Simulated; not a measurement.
# C3H6Al at 6 levels of theory: results, times and hardware

C3H6Al has 10 atoms, and is taken here with a charge of +1 and with spin multiplicity 1. A run at the CCSD(T)/def2-TZVPP level (219 basis functions) needed 54 s, on 2 threads of an Intel Xeon Platinum 8259CL (Cascade Lake). Every run below took under a minute.

Neighbour distances: Al–C 2.15 to 2.42 Å, C–C 1.22 to 1.44 Å, Al–H 1.56 Å, C–H 1.08 to 1.10 Å. Single points, computed with an electronic-structure code. Settings: def2-TZVPP (219 functions). Each one ran with 2 threads of an Intel Xeon Platinum 8259CL (Cascade Lake).

| Method | Energy (hartree) | Correlation energy (hartree) | HOMO–LUMO gap (eV) | Wall time | Notes |
| --- | --- | --- | --- | --- | --- |
| PBE-D4 | −359.77369 | – | – | 2.9 s |  |
| r²SCAN-D4 | −359.97031 | – | – | 4.2 s |  |
| B3LYP-D4 | −360.11239 | – | – | 3.5 s |  |
| PBE0-D4 | −359.81065 | – | 7.39 | 3.8 s |  |
| ωB97M-V | −359.99237 | – | – | 9.5 s |  |
| CCSD(T) | −359.37068 | −0.60994 | – | 54 s | 8 frozen orbitals |

With matching settings and hardware, r²SCAN-D4 took about 1.5 times as long as PBE-D4, ωB97M-V about 3.3 times and CCSD(T) about 19 times.

The CCSD(T) run was launched with `dft run in.yaml --threads 2 --pin off --events-out ev --progress --plain --max-ram 4352MiB`.

Each time is the wall time of a single run on a shared host, where other jobs can slow it. The times of the program are those of a development build of December 2026. Unless noted, its times include a search for a lower state from other starts. The results hold for the settings shown, and need not be converged.
